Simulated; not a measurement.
Timings for BSiP: PBE, CCSD(T) and more

BSiP has 3 atoms, and is taken here as neutral and with spin multiplicity 1. A run at the CCSD(T)/def2-QZVPP level (197 basis functions) took 44 s, on 1 thread of an Arm Neoverse V2. Every run below took under five minutes.

Neighbour distances: Si–P 2.01 Å, B–Si 1.86 Å. Single points, computed with an electronic-structure code.

Method    Basis                       Energy (hartree)  Correlation energy (hartree)  Wall time  Hardware                         Notes
PBE       cc-pVTZ (98 functions)      −655.17646        –                             18 s       1 thread, AMD EPYC 7R13 (Zen 3)  unrestricted
r²SCAN    cc-pVTZ (98 functions)      −655.44658        –                             61 s       1 thread, AMD EPYC 7R13 (Zen 3)  unrestricted
HF        cc-pVTZ (98 functions)      −654.19681        –                             15 s       1 thread, AMD EPYC 7R13 (Zen 3)  unrestricted
B3LYP     cc-pVTZ (98 functions)      −655.55039        –                             12 s       1 thread, AMD EPYC 7R13 (Zen 3)  unrestricted
PBE0      cc-pVTZ (98 functions)      −655.22120        –                             20 s       1 thread, AMD EPYC 7R13 (Zen 3)  unrestricted
ωB97M-V   cc-pVTZ (98 functions)      −655.45223        –                             68 s       1 thread, AMD EPYC 7R13 (Zen 3)  unrestricted
B2PLYP    cc-pVTZ (98 functions)      −655.23864        –                             26 s       1 thread, AMD EPYC 7R13 (Zen 3)  11 frozen orbitals; unrestricted
RPA@PBE   cc-pVTZ (98 functions)      −654.71042        −0.58301                      24 s       1 thread, AMD EPYC 7R13 (Zen 3)  11 frozen orbitals; unrestricted
CCSD(T)   cc-pVTZ (98 functions)      −654.54480        −0.39055                      6.5 s      1 thread, AMD EPYC 7R13 (Zen 3)  11 frozen orbitals
CCSD(T)   def2-QZVPP (197 functions)  −654.57206        −0.40905                      44 s       1 thread, Arm Neoverse V2        11 frozen orbitals
CCSDT(Q)  cc-pVDZ (50 functions)      −654.46626        −0.33494                      12 s       1 thread, Arm Neoverse V1        11 frozen orbitals

No ratio to PBE/cc-pVTZ is drawn for the higher levels, because of different hardware or settings or searches for a lower state. ⟨S²⟩ of the unrestricted determinant reaches 1.78, against 0.00 for a pure spin state.

The CCSD(T)/def2-QZVPP run was launched with:
    dft run in.yaml --threads 1 --pin off --events-out ev --progress --plain --max-ram 2393MiB

Each time is the wall time of a single run on a shared host, where other jobs can slow it. The times of the program are those of a development build of December 2026. Unless noted, its times include a search for a lower state from other starts. The results hold for the settings shown, and need not be converged.
